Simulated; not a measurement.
# MgAlNH3: results and run times by method

MgAlNH3 has 6 atoms, and is taken here with a charge of −1 and with spin multiplicity 1. A run at the CCSD(T)/def2-TZVPPD level (171 basis functions) needed 16 s, on 2 threads of an Intel Xeon 6975P-C (Granite Rapids). Every run below took under a minute.

Neighbour distances include: Mg–Al 2.61 Å, Al–N 1.80 Å, Mg–N 1.96 Å, Al–H 1.66 Å. Single points, run with an electronic-structure code. Settings: def2-TZVPPD (171 functions). Hardware for each run: 2 threads of an Intel Xeon 6975P-C (Granite Rapids).
- PBE-D4: 1.7 s; energy −498.80698 hartree
- r²SCAN-D4: 2.8 s; energy −499.04820 hartree
- B3LYP-D4: 2.7 s; energy −499.18967 hartree
- PBE0-D4: 1.6 s; energy −498.84649 hartree, HOMO–LUMO gap 3.32 eV
- ωB97M-V: 5.5 s; energy −499.07566 hartree
- CCSD(T) (7 frozen orbitals): 16 s; energy −498.33111 hartree, correlation energy −0.57047 hartree

With matching settings and hardware, r²SCAN-D4 took about 1.6 times as long as PBE-D4, ωB97M-V about 3.2 times and CCSD(T) about 9.1 times.

The CCSD(T) run was launched with `dft run in.yaml --threads 2 --pin off --events-out ev --progress --plain --max-ram 4352MiB`.

Times are wall-clock times, each measured once on a shared host, where other jobs can slow it. The times of the program are those of a development build of December 2026. Unless noted, its times include a search for a lower state from other starts. Results belong to these settings; their convergence is not shown here.
